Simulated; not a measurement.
# Timings for AlH2OBrCl2: PBE and B3LYP

AlH2OBrCl2 has 7 atoms, and is taken here as neutral and with spin multiplicity 1. A geometry optimisation at the B3LYP-D4/def2-SVP level (110 basis functions) took 54 s, on 2 threads of an Intel Xeon Platinum 8488C (Sapphire Rapids).

Neighbour distances at the start: Al–Cl 2.08 to 2.09 Å, Al–O 1.80 Å, Br–H 1.48 Å, O–H 0.97 Å. No bond of normal length joins AlHOCl2 and HBr, which come within 2.26 Å. Geometry optimisation, run with an electronic-structure code. Settings: def2-SVP (110 functions). B3LYP-D4 took 54 s on 2 threads of an Intel Xeon Platinum 8488C (Sapphire Rapids). Result: energy −3813.01343 hartree, dipole 5.19 D.

Neighbour distances at the start: Al–Cl 2.09 to 2.20 Å, Al–O 1.70 Å, Br–H 1.51 Å, O–H 0.97 Å. No bond of normal length joins AlHOCl2 and HBr, which come within 2.57 Å. Geometry optimisation, run with an electronic-structure code. Settings: def2-SVP (110 functions). PBE took 6.7 s on 2 threads of an AMD EPYC 9R45 (Zen 5). Result: energy −3811.89574 hartree, dipole 3.16 D.

The B3LYP-D4 run was launched with `dft run input.yaml --threads 2 --pin off --max-ram 3072MiB --backend cpu --events-out ev --progress --plain --runs-dir out`.

Times are wall-clock times, each measured once on a shared host, where other jobs can slow it. The times of the program are those of a development build of December 2026. Unless noted, its times include a search for a lower state from other starts. Results belong to these settings; their convergence is not shown here.
